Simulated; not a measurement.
# C2H8AlGa at 2 levels of theory: results, times and hardware

C2H8AlGa has 12 atoms, and is taken here as neutral and with spin multiplicity 1. A run at the r²SCAN-D4/def2-SVP level (118 basis functions) took 2.2 s, on 2 threads of an Intel Xeon Platinum 8375C (Ice Lake). Every run below took under ten seconds.

Neighbour distances include: Ga–Al 3.02 Å, Al–C 2.32 Å, C–C 1.34 Å, Ga–H 1.90 Å. Single points, computed with an electronic-structure code. Each one ran with 2 threads of an Intel Xeon Platinum 8375C (Ice Lake).

| Method | Basis | Energy (hartree) | HOMO–LUMO gap (eV) | Wall time | Notes |
| --- | --- | --- | --- | --- | --- |
| r²SCAN-D4 | def2-SVP (118 functions) | −2247.72171 | 2.47 | 2.2 s | no search from other starts |
| HF | STO-3G (45 functions) | −2219.10254 | – | 1.6 s |  |

No cost ratio is given, since the runs differ in settings.

The r²SCAN-D4/def2-SVP run was launched with `dft run input.yaml --threads 2 --pin off --max-ram 4350MiB --events-out events.jsonl --progress --plain --runs-dir runs`.

Times are wall-clock times, each measured once on a host shared with other jobs, which makes it rough. The times of the program are those of a development build of December 2026. Unless noted, its times include a search for a lower state from other starts. The results hold for the settings shown, and need not be converged.
